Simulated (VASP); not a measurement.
# Li3Eu at 2 levels of theory: results, times and hardware

The system is a crystal of composition Li3Eu. A relaxation of cell and atoms at the r²SCAN level (4 atoms, 6×6×6 k mesh) finished in 97 min in VASP, with 1 MPI rank on an AMD EPYC (Zen 5).

Starting cell: 4 atoms, space group Fm-3m, edges of 5.474 Å, angles of 60°, 29.00 Å³ per atom. Relaxations of cell and atoms, run with VASP 6.6.1. Further output: populations. Settings: a 6×6×6 k mesh; spin-polarised.
- PBEsol (plane waves to 600 eV with PAW (Eu, Li_sv)): 51 min with 1 MPI rank on a virtual AMD Turin; relaxed volume 26.73 Å³/atom, no gap, net moment 7.65 μB
- r²SCAN (plane waves to 830 eV with PAW (Eu, Li_sv)): 97 min with 1 MPI rank on an AMD EPYC (Zen 5); relaxed volume 28.22 Å³/atom, no gap, net moment 7.91 μB

No cost ratio is given, since the runs differ in hardware and settings. The time of r²SCAN includes a first relaxation with PBE, which took 12 min. A busy host probably lengthened the run of PBEsol.

Each step of the r²SCAN run was launched with `mpirun -np 1 vasp_std > vasp.out`.

Each time is the wall time of a single run on a shared host, where other jobs can slow it. Results belong to these settings; their convergence is not shown here.
